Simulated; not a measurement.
# Timings for C4H2Na: r²SCAN, CCSD(T) and more

C4H2Na (SMILES C#[C][Na-][C]#C) has 7 atoms, and is taken here with a charge of −1 and with spin multiplicity 1. A run at the CCSD(T)/def2-SVPD level (114 basis functions) needed 3.9 s, on 2 threads of an Arm Neoverse V1. Every run below took under ten seconds.

Neighbour distances: Na–C 2.35 Å, C–C 1.24 Å, C–H 1.07 Å. Single points, run with an electronic-structure code. Each run used 2 threads of an Arm Neoverse V1.
- PBE0 (def2-TZVPD, 201 functions; also forces): 5.4 s; energy −315.57641 hartree, HOMO–LUMO gap 5.28 eV
- MP2 (def2-TZVPPD, 217 functions; 5 frozen orbitals): 4.5 s; energy −315.23737 hartree, correlation energy −0.79665 hartree
- CCSD(T) (def2-SVPD, 114 functions; 5 frozen orbitals): 3.9 s; energy −314.80920 hartree, correlation energy −0.60082 hartree

No ratio to PBE0/def2-TZVPD is drawn for MP2/def2-TZVPPD or CCSD(T)/def2-SVPD, since the runs differ in settings.

Another geometry was used too. Neighbour distances: Na–C 2.27 Å, C–C 1.21 Å, C–H 1.07 Å. Single point, run with an electronic-structure code. Settings: def2-SVPD (114 functions); no search from other starts. r²SCAN-D4 took 1.6 s on 2 threads of an Arm Neoverse V1. Result: energy −315.51441 hartree.

The CCSD(T)/def2-SVPD run was launched with `dft run input.yaml --threads 2 --pin off --max-ram 4350MiB --events-out events.jsonl --progress --plain --runs-dir runs`.

Each time is the wall time of a single run on a shared host, where other jobs can slow it. The times of the program are those of a development build of December 2026. Unless noted, its times include a search for a lower state from other starts. The results hold for the settings shown, and need not be converged.
